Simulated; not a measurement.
How long does CCSD(T) take for CH2AlB?

CH2AlB has 5 atoms, and is taken here as neutral and with spin multiplicity 1. A run at the CCSD(T)/def2-TZVPP level (132 basis functions) needed 7.0 s, on 2 threads of an Arm Neoverse V1. Every run below took under ten seconds.

Neighbour distances: Al–C 2.00 Å, B–C 1.35 Å, C–H 1.08 Å, B–H 1.18 Å. Single points, run with an electronic-structure code. Settings: def2-TZVPP (132 functions). Each run used 2 threads of an Arm Neoverse V1.

Method     Energy (hartree)  Correlation energy (hartree)  HOMO–LUMO gap (eV)  Wall time  Notes
PBE-D4     −306.31158        –                             –                   1.0 s
r²SCAN-D4  −306.46526        –                             –                   2.2 s
B3LYP-D4   −306.57820        –                             –                   1.4 s
PBE0-D4    −306.33943        –                             4.10                1.4 s
ωB97M-V    −306.49719        –                             –                   5.5 s
CCSD(T)    −305.94444        −0.35571                      –                   7.0 s      7 frozen orbitals

At the same numerical settings on the same kind of machine, r²SCAN-D4 took about 2.2 times as long as PBE-D4, ωB97M-V about 5.5 times and CCSD(T) about 7.0 times.

The CCSD(T) run was launched with:
    dft run in.yaml --threads 2 --pin off --events-out ev --progress --plain --max-ram 4352MiB

Times are wall-clock times, each measured once on a shared host, where other jobs can slow it. The times of the program are those of a development build of December 2026. Unless noted, its times include a search for a lower state from other starts. Results belong to these settings; their convergence is not shown here.
